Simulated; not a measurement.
# Timings for Si3H5O: r²SCAN, CCSD(T) and more

Si3H5O (SMILES [SiH2]=[Si]O[SiH3]) has 9 atoms, and is taken here as neutral and with spin multiplicity 2. A run at the CCSD(T)/def2-SVP level (93 basis functions) took 8.1 s, on 2 threads of an Intel Xeon 6975P-C (Granite Rapids).

Neighbour distances: Si–Si 2.37 Å, Si–O 1.67 Å, Si–H 1.49 to 1.50 Å. Single points, run with an electronic-structure code. Settings: unrestricted. Each one ran with 2 threads of an Intel Xeon 6975P-C (Granite Rapids).
- MP2 (def2-TZVPP, 227 functions; 16 frozen orbitals): 10 s; energy −945.19755 hartree, correlation energy −0.55253 hartree
- CCSD(T) (def2-SVP, 93 functions; 16 frozen orbitals): 8.1 s; energy −944.74744 hartree, correlation energy −0.51315 hartree

No ratio is drawn from the two times, since the runs differ in settings. ⟨S²⟩ of the unrestricted determinant reaches 1.08, against 0.75 for a pure spin state.

Another geometry was used too. Neighbour distances: Si–Si 2.22 Å, Si–O 1.61 to 1.66 Å, Si–H 1.46 to 1.49 Å. Single point, run with an electronic-structure code. Settings: def2-SVP (93 functions); unrestricted; no search from other starts. r²SCAN-D4 took 1.8 s on 2 threads of an Intel Xeon 6975P-C (Granite Rapids). Result: energy −946.22362 hartree.

The CCSD(T)/def2-SVP run was launched with `dft run input.yaml --threads 2 --pin off --max-ram 4350MiB --events-out events.jsonl --progress --plain --runs-dir runs`.

Times are wall-clock times, each measured once on a shared host, where other jobs can slow it. The program was a development build of December 2026, and later builds may differ in speed. Unless noted, its times include a search for a lower state from other starts. Results belong to these settings; their convergence is not shown here.
